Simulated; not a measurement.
# Timings for Si2H4O2F: PBE, CCSD(T) and more

Si2H4O2F (SMILES O[Si](F)O[SiH3]) has 9 atoms, and is taken here as neutral and with spin multiplicity 2. A run at the CCSD(T)/def2-TZVPP level (233 basis functions) needed 13 s, on one NVIDIA H100 GPU and 2 threads of an AMD EPYC 7R13 (Zen 3).

Neighbour distances: Si–F 1.60 Å, Si–O 1.61 to 1.64 Å, Si–H 1.48 to 1.49 Å, O–H 0.96 Å. Single points, run with an electronic-structure code. Settings: unrestricted.

| Method | Basis | Energy (hartree) | Correlation energy (hartree) | Dipole (D) | Wall time | Hardware | Notes |
| --- | --- | --- | --- | --- | --- | --- | --- |
| PBE-D4 | def2-TZVPP (233 functions) | −831.41748 | – | 0.91 | 4.8 s | 2 threads, AMD EPYC 7R13 (Zen 3) | also forces |
| r²SCAN-D4 | def2-TZVPP (233 functions) | −831.81301 | – | 0.97 | 11 s | 2 threads, AMD EPYC 7R13 (Zen 3) | also forces |
| B3LYP-D4 | def2-TZVPP (233 functions) | −832.02908 | – | 1.00 | 8.0 s | 2 threads, AMD EPYC 7R13 (Zen 3) | also forces |
| PBE0-D4 | def2-TZVPP (233 functions) | −831.47496 | – | – | 7.0 s | 2 threads, AMD EPYC 7R13 (Zen 3) |  |
| ωB97M-V | def2-TZVPP (233 functions) | −831.86122 | – | 1.03 | 21 s | 2 threads, AMD EPYC 7R13 (Zen 3) | also forces |
| B2PLYP | def2-TZVPP (233 functions) | −831.58988 | – | – | 12 s | 2 threads, AMD EPYC 7R13 (Zen 3) | 13 frozen orbitals |
| MP2 | def2-QZVPP (431 functions) | −830.73431 | −1.01875 | – | 11 s | 1 × NVIDIA H100 + 2 threads, AMD EPYC 7R13 (Zen 3) | 13 frozen orbitals |
| CCSD(T) | def2-TZVPP (233 functions) | −830.67924 | −0.99595 | – | 13 s | 1 × NVIDIA H100 + 2 threads, AMD EPYC 7R13 (Zen 3) | 13 frozen orbitals |

No ratio to PBE-D4/def2-TZVPP is drawn for the higher levels, because of different hardware or settings or searches for a lower state. A busy host probably lengthened the run of MP2/def2-QZVPP.

Neighbour distances at the start: Si–F 1.65 Å, Si–O 1.66 to 1.69 Å, Si–H 1.50 Å, O–H 0.97 Å. Geometry optimisation, computed with an electronic-structure code. Settings: def2-TZVP (191 functions); unrestricted. PBE0-D4 took 1.8 min on one NVIDIA H100 GPU and 2 threads of an AMD EPYC 7R13 (Zen 3). Result: energy −831.47274 hartree, dipole 1.00 D.

The CCSD(T)/def2-TZVPP run was launched with `dft run in.yaml --threads 2 --pin off --events-out ev --progress --plain --max-ram 32768MiB --backend cuda --devices 0, --max-vram 18GiB`.

Times are wall-clock times, each measured once on a shared host, where other jobs can slow it. Other jobs may have used the GPU too. The program was a development build of December 2026, and later builds may differ in speed. Unless noted, its times include a search for a lower state from other starts. The results hold for the settings shown, and need not be converged.
